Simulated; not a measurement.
How long does r²SCAN take for InSi2H6Cl?

InSi2H6Cl has 10 atoms, and is taken here as neutral and with spin multiplicity 1. A run at the r²SCAN-D4/def2-SVP level (110 basis functions) finished in 2.8 s, on 2 threads of an Intel Xeon Platinum 8259CL (Cascade Lake). Every run below took under ten seconds.

Neighbour distances: In–Cl 2.53 Å, In–Si 3.07 Å, Si–Cl 2.49 Å, Si–H 1.46 to 1.55 Å. No bond of normal length joins InSiH2Cl and SiH4, which come within 2.87 Å. Single points, computed with an electronic-structure code. Each run used 2 threads of an Intel Xeon Platinum 8259CL (Cascade Lake).

Method     Basis                     Energy (hartree)  HOMO–LUMO gap (eV)  Wall time  Notes
r²SCAN-D4  def2-SVP (110 functions)  −1232.59068       3.32                2.8 s      no search from other starts; core potential
HF         STO-3G (60 functions)     −6712.12425       –                   0.79 s

No ratio is drawn from the two times, since the runs differ in settings.

The r²SCAN-D4/def2-SVP run was launched with:
    dft run input.yaml --threads 2 --pin off --max-ram 4350MiB --events-out events.jsonl --progress --plain --runs-dir runs

Times are wall-clock times, each measured once on a host shared with other jobs, which makes it rough. The program was a development build of December 2026, and later builds may differ in speed. Unless noted, its times include a search for a lower state from other starts. Results belong to these settings; their convergence is not shown here.
